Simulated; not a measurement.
# Zn16Se3S13 at 2 levels of theory: results, times and hardware

The system is a periodic cell of composition Zn16Se3S13. A run at the r²SCAN level (64 atoms, 1×1×1 shifted k mesh) needed 6.7 s, on one NVIDIA GB300 GPU and 8 threads of an Arm Neoverse V2. Every run below took under ten seconds.

Cell: 64 atoms, space group Cmm2, edges of 10.816 Å, angles of 90°, 19.77 Å³ per atom. Single point with forces, populations and analysis of states, computed with an electronic-structure code. Settings: plane waves to 500 eV with PAW; a 1×1×1 shifted k mesh; no spin polarisation; symmetry off. r²SCAN took 6.7 s on one NVIDIA GB300 GPU and 8 threads of an Arm Neoverse V2. Result: gap 3.52 eV, largest force 0.021 eV/Å.

Starting cell: 64 atoms, edges of 10.818 Å, angles of 90°, 19.78 Å³ per atom. Relaxation of the atoms and part of the cell, computed with an electronic-structure code. Further output: populations. Settings: plane waves to 420 eV with PAW; a 1×1×1 shifted k mesh; no spin polarisation; symmetry off. PBEsol took 8.9 s on one NVIDIA GB300 GPU and 8 threads of an Arm Neoverse V2. Result: relaxed volume 19.77 Å³/atom, gap 2.88 eV.

The r²SCAN run was launched with `dft run in.yaml --threads 8 --pin off --max-ram 118750MiB --runs-dir r --events-out ev --progress --plain --backend cuda --devices 0,`.

Times are wall-clock times, each measured once on a shared host, where other jobs can slow it. Other jobs may have used the GPU too. The times of the program are those of a development build of December 2026. Gaps are read on the k mesh, which can miss the band edges. The results hold for the settings shown, and need not be converged.
